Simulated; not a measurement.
# How long does CCSD(T) take for C7H18Sn?

C7H18Sn has 26 atoms, and is taken here as neutral and with spin multiplicity 1. A run at the CCSD(T)/def2-TZVP level (375 basis functions) took 29 s, on one NVIDIA H100 GPU and 2 threads of an AMD EPYC 7R13 (Zen 3), building on an earlier run. Every run below took under a minute.

Neighbour distances: Sn–C 2.18 to 2.22 Å, C–C 1.53 Å, C–H 1.11 to 1.12 Å. Single points, run with an electronic-structure code. Settings: def2-TZVP (375 functions); no search from other starts; core potential; started from an earlier run. Hardware for each run: one NVIDIA H100 GPU and 2 threads of an AMD EPYC 7R13 (Zen 3).

| Method | Energy (hartree) | Correlation energy (hartree) | HOMO–LUMO gap (eV) | Dipole (D) | Wall time | Notes |
| --- | --- | --- | --- | --- | --- | --- |
| LDA | −488.97208 | – | 5.11 | – | 6.5 s |  |
| PBE-D4 | −491.59243 | – | 5.16 | 0.03 | 5.5 s | also forces |
| r²SCAN-D4 | −491.88900 | – | 5.83 | 0.03 | 11 s | also forces |
| B3LYP-D4 | −492.10744 | – | 6.55 | – | 7.5 s |  |
| BHLYP-D4 | −491.74593 | – | 8.65 | – | 8.5 s |  |
| PBE0-D4 | −491.65604 | – | 7.03 | – | 8.0 s |  |
| RPA@PBE | −491.42603 | −2.52327 | – | – | 8.5 s | 11 frozen orbitals |
| CCSD(T) | −490.68594 | −1.69857 | – | – | 29 s | 11 frozen orbitals |

No ratio to PBE-D4 is drawn for the higher levels, because of different settings or a start from an earlier run.

The CCSD(T) run was launched with `dft run in.yaml --threads 2 --pin off --events-out ev --progress --plain --max-ram 32768MiB --backend cuda --devices 0, --max-vram 18GiB`.

Each time is the wall time of a single run on a host shared with other jobs, which makes it rough. Other jobs may have used the GPU too. The program was a development build of December 2026, and later builds may differ in speed. Results belong to these settings; their convergence is not shown here.
